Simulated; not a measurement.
# The cost of calculations on C2H6KSi

C2H6KSi (SMILES C[CH][SiH+][KH-]) has 10 atoms, and is taken here as neutral and with spin multiplicity 2. A run at the r²SCAN-D4/def2-SVP level (100 basis functions) needed 5.4 s, on 2 threads of an Arm Neoverse V1.

Neighbour distances include: K–Si 3.13 Å, Si–C 1.79 Å, C–C 1.49 Å, K–H 1.86 Å. Single points, computed with an electronic-structure code. Settings: unrestricted. Each one ran with 2 threads of an Arm Neoverse V1.

| Method | Basis | Energy (hartree) | Wall time | Notes |
| --- | --- | --- | --- | --- |
| r²SCAN-D4 | def2-SVP (100 functions) | −968.73328 | 5.4 s | no search from other starts |
| HF | STO-3G (38 functions) | −956.79249 | 0.44 s |  |

No ratio is drawn from the two times, since the runs differ in settings. ⟨S²⟩ of the unrestricted determinant reaches 0.98, against 0.75 for a pure spin state.

The r²SCAN-D4/def2-SVP run was launched with `dft run input.yaml --threads 2 --pin off --max-ram 4350MiB --events-out events.jsonl --progress --plain --runs-dir runs`.

Each time is the wall time of a single run on a host shared with other jobs, which makes it rough. The program was a development build of December 2026, and later builds may differ in speed. Unless noted, its times include a search for a lower state from other starts. The results hold for the settings shown, and need not be converged.
